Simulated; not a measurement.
# Timings for BaIn2Te4: PBEsol and r²SCAN

The system is a crystal of composition BaIn2Te4. A relaxation of cell and atoms at the r²SCAN+rVV10 level (7 atoms, 6×6×6 k mesh) needed 3.5 min, on 2 threads of an AMD EPYC 7R13 (Zen 3). Every run below took under five minutes.

Starting cell: 7 atoms, space group R-3m, edges of 15.276 Å, angles of 17.2°, 38.95 Å³ per atom. Relaxation of cell and atoms, computed with an electronic-structure code. Settings: plane waves to 500 eV with PAW; a 6×6×6 k mesh; no spin polarisation. r²SCAN+rVV10 took 3.5 min on 2 threads of an AMD EPYC 7R13 (Zen 3). Result: relaxed volume 39.64 Å³/atom, no gap.

Starting cell: 14 atoms, space group P1, edges of 15.553, 15.556 and 31.227 Å, angles of 16.8°, 17° and 17.1°, 40.07 Å³ per atom. Relaxation of cell and atoms, run with an electronic-structure code. Further output: fields on a grid. Settings: plane waves to 420 eV with PAW; a 4×4×2 k mesh; no spin polarisation. PBEsol took 24 s on one NVIDIA H100 GPU and 2 threads of an AMD EPYC 7R13 (Zen 3). Result: relaxed volume 39.16 Å³/atom, no gap.

The r²SCAN+rVV10 run was launched with `dft run input.yaml --threads 2 --pin off --max-ram 20275MiB --backend cpu --events-out ev --progress --plain --runs-dir out`.

Times are wall-clock times, each measured once on a host shared with other jobs, which makes it rough. Other jobs may have used the GPU too. The program was a development build of December 2026, and later builds may differ in speed. The results hold for the settings shown, and need not be converged.
